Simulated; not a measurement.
Si2NH5Cl: results and run times by method

Si2NH5Cl (SMILES [Cl].[SiH]N[SiH3]) has 9 atoms, and is taken here as neutral and with spin multiplicity 2. A run at the r²SCAN-D4/def2-SVP level (93 basis functions) finished in 3.9 s, on 2 threads of an Intel Xeon 6975P-C (Granite Rapids). Every run below took under ten seconds.

Neighbour distances: Si–N 1.67 to 1.76 Å, Si–H 1.45 to 1.48 Å, N–H 1.06 Å. No bond of normal length joins Cl and Si2NH5, which come within 1.90 Å. Single points, computed with an electronic-structure code. Settings: unrestricted. Each one ran with 2 threads of an Intel Xeon 6975P-C (Granite Rapids).

Method     Basis                    Energy (hartree)  Wall time  Notes
r²SCAN-D4  def2-SVP (93 functions)  −1096.39721       3.9 s      no search from other starts
HF         STO-3G (37 functions)    −1082.36067       1.1 s

No cost ratio is given, since the runs differ in settings.

The r²SCAN-D4/def2-SVP run was launched with:
    dft run input.yaml --threads 2 --pin off --max-ram 4350MiB --events-out events.jsonl --progress --plain --runs-dir runs

Times are wall-clock times, each measured once on a host shared with other jobs, which makes it rough. The times of the program are those of a development build of December 2026. Unless noted, its times include a search for a lower state from other starts. The results hold for the settings shown, and need not be converged.
